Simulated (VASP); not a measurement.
# What PBE and r²SCAN cost for SnSi23C24

The system is a supercell of composition SnSi23C24. A run at the r²SCAN level (48 atoms, 4×3×2 k mesh) needed 5.7 min in VASP, on one NVIDIA H100 GPU and 4 MPI ranks on an AMD EPYC 7R13 (Zen 3).

Cell: 48 atoms, edges of 6.152, 9.228 and 10.096 Å, angles of 90°, 90° and 120°, 10.34 Å³ per atom. Single points with forces and stress, run with VASP 6.6.1. Settings: a 4×3×2 k mesh; no spin polarisation.

| Method | Basis | Gap (eV) | Pressure (GPa) | Largest force (eV/Å) | Wall time | Hardware | Notes |
| --- | --- | --- | --- | --- | --- | --- | --- |
| PBE | PAW (C, Si, Sn_d), 520 eV | 2.27 | 7.8 | 0.039 | 34 min | 1 MPI rank, virtual AMD Turin | also fields on a grid |
| r²SCAN | PAW (C, Si, Sn_d), 580 eV | 2.65 | 4.2 | 0.124 | 5.7 min | 1 × NVIDIA H100 + 4 MPI ranks, AMD EPYC 7R13 (Zen 3) | also field gradients |

No ratio is drawn from the two times, since the runs differ in hardware and settings. The time of r²SCAN includes a first step with PBE, which took 2.5 min. A busy host probably lengthened the runs of PBE and r²SCAN.

Each step of the r²SCAN run was launched with `mpirun -np 4 vasp_std > vasp.out`.

Each time is the wall time of a single run on a shared host, where other jobs can slow it. Other jobs may have used the GPU too. Gaps lie between the cell's highest filled and lowest empty level on the k mesh. The results hold for the settings shown, and need not be converged.
